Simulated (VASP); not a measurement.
What PBEsol and r²SCAN cost for Sr4Zr3TiO12

The system is a periodic cell of composition Sr4Zr3TiO12. A run at the r²SCAN level (40 atoms, 1×1×1 shifted k mesh) took 15 min in VASP, with 1 MPI rank on an Intel Xeon 6975P-C (Granite Rapids).

Cell: 40 atoms, space group P-1, edges of 8.080 Å, angles of 90°, 13.19 Å³ per atom. Single points with forces and stress, run with VASP 6.6.1. Settings: plane waves to 520 eV with PAW (O, Sr_sv, Ti_sv, Zr_sv); a 1×1×1 shifted k mesh; no spin polarisation; symmetry off. Each one ran with 1 MPI rank on an Intel Xeon 6975P-C (Granite Rapids).

Method  Gap (eV)  Pressure (GPa)  Largest force (eV/Å)  Wall time
PBEsol  3.23      0.6             0.034                 6.4 min
r²SCAN  3.70      3.1             0.071                 15 min

No cost ratio is given, since the runs differ in settings. From PBEsol to r²SCAN the gap goes from 3.23 to 3.70 eV. The time of r²SCAN includes a first step with PBE, which took 4.8 min.

Each step of the r²SCAN run was launched with:
    mpirun -np 1 vasp_std > vasp.out

Each time is the wall time of a single run on a host shared with other jobs, which makes it rough. Gaps are read on the k mesh, which can miss the band edges. The 1×1×1 mesh is coarse, and a denser one would cost more. The results hold for the settings shown, and need not be converged.
